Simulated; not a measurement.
# What PBE and CCSD(T) cost for H2SeSO

H2SeSO has 5 atoms, and is taken here as neutral and with spin multiplicity 1. A run at the CCSD(T)/def2-TZVPP level (149 basis functions) needed 23 s, on 2 threads of an AMD EPYC 7B13 (Zen 3). Every run below took under a minute.

Neighbour distances: Se–S 2.10 Å, S–O 1.64 Å, S–H 1.36 Å, O–H 0.97 Å. Single points, run with an electronic-structure code. Settings: def2-TZVPP (149 functions). Hardware for each run: 2 threads of an AMD EPYC 7B13 (Zen 3).

| Method | Energy (hartree) | Correlation energy (hartree) | HOMO–LUMO gap (eV) | Wall time | Notes |
| --- | --- | --- | --- | --- | --- |
| PBE-D4 | −2875.59085 | – | – | 1.1 s |  |
| r²SCAN-D4 | −2876.11601 | – | – | 2.6 s |  |
| B3LYP-D4 | −2876.24745 | – | – | 1.7 s |  |
| PBE0-D4 | −2875.69002 | – | 5.10 | 1.8 s |  |
| ωB97M-V | −2876.00611 | – | – | 5.5 s |  |
| CCSD(T) | −2874.14746 | −0.74408 | – | 23 s | 15 frozen orbitals |

On like hardware and at like settings, r²SCAN-D4 took about 2.4 times as long as PBE-D4, ωB97M-V about 5.0 times and CCSD(T) about 21 times.

The CCSD(T) run was launched with `dft run in.yaml --threads 2 --pin off --events-out ev --progress --plain --max-ram 4352MiB`.

Each time is the wall time of a single run on a host shared with other jobs, which makes it rough. The program was a development build of December 2026, and later builds may differ in speed. Unless noted, its times include a search for a lower state from other starts. Results belong to these settings; their convergence is not shown here.
